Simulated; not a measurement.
# Timings for Si64C63: PBE and HSE06

The system is a supercell of composition Si64C63. A relaxation of the atoms at the HSE06 level (127 atoms, 1×1×1 k mesh) took 16 min, on 8 threads of an Arm Neoverse N1.

Starting cell: 127 atoms, edges of 12.316, 12.316 and 10.080 Å, angles of 90°, 90° and 120°, 10.43 Å³ per atom. Relaxation of the atoms, computed with an electronic-structure code. Further output: field gradients. Settings: plane waves to 420 eV with PAW; a 1×1×1 k mesh; no spin polarisation. HSE06 took 16 min on 8 threads of an Arm Neoverse N1. Result: gap 1.61 eV.

Another structure of this composition, at the start: 127 atoms, edges of 12.316, 12.316 and 10.082 Å, angles of 90°, 90° and 120°, 10.43 Å³ per atom. Relaxation of the atoms, run with an electronic-structure code. Further output: field gradients. Settings: plane waves to 450 eV with PAW; a 1×1×1 k mesh; no spin polarisation. PBE took 40 s on 8 threads of an Intel Xeon Platinum 8375C (Ice Lake). Result: gap 0.44 eV.

The HSE06 run was launched with `dft run input.yaml --threads 8 --pin off --max-ram 18432MiB --backend cpu --events-out ev --progress --plain --runs-dir out`.

Each time is the wall time of a single run on a host shared with other jobs, which makes it rough. The times of the program are those of a development build of December 2026. Gaps lie between the cell's highest filled and lowest empty level on the k mesh. The results hold for the settings shown, and need not be converged.
